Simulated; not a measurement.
# CH5B3N4S at 3 levels of theory: results, times and hardware

CH5B3N4S (SMILES N#CB1NBN(S)BN1) has 14 atoms, and is taken here as neutral and with spin multiplicity 1. A run at the CCSD(T)/def2-SVP level (155 basis functions) needed 83 s, on 2 threads of an Arm Neoverse V1. Every run below took under five minutes.

Neighbour distances include: N–S 1.75 Å, C–N 1.17 Å, B–N 1.43 to 1.45 Å, B–C 1.56 Å. Single points, computed with an electronic-structure code. Each one ran with 2 threads of an Arm Neoverse V1.
- MP2 (def2-TZVPP, 360 functions; 13 frozen orbitals): 22 s; energy −731.94308 hartree, correlation energy −1.39911 hartree
- CCSD(T) (def2-SVP, 155 functions; 13 frozen orbitals): 83 s; energy −731.26318 hartree, correlation energy −1.23349 hartree

No cost ratio is given, since the runs differ in settings.

Another geometry was used too. Neighbour distances include: N–S 1.74 Å, C–N 1.15 Å, B–N 1.42 to 1.43 Å, B–C 1.53 Å. Single point, computed with an electronic-structure code. Settings: def2-SVP (155 functions); no search from other starts. r²SCAN-D4 took 4.2 s on 2 threads of an Arm Neoverse V1. Result: energy −732.49769 hartree, HOMO–LUMO gap 4.23 eV.

The CCSD(T)/def2-SVP run was launched with `dft run input.yaml --threads 2 --pin off --max-ram 5220MiB --events-out events.jsonl --progress --plain --runs-dir runs`.

Each time is the wall time of a single run on a shared host, where other jobs can slow it. The times of the program are those of a development build of December 2026. Unless noted, its times include a search for a lower state from other starts. Results belong to these settings; their convergence is not shown here.
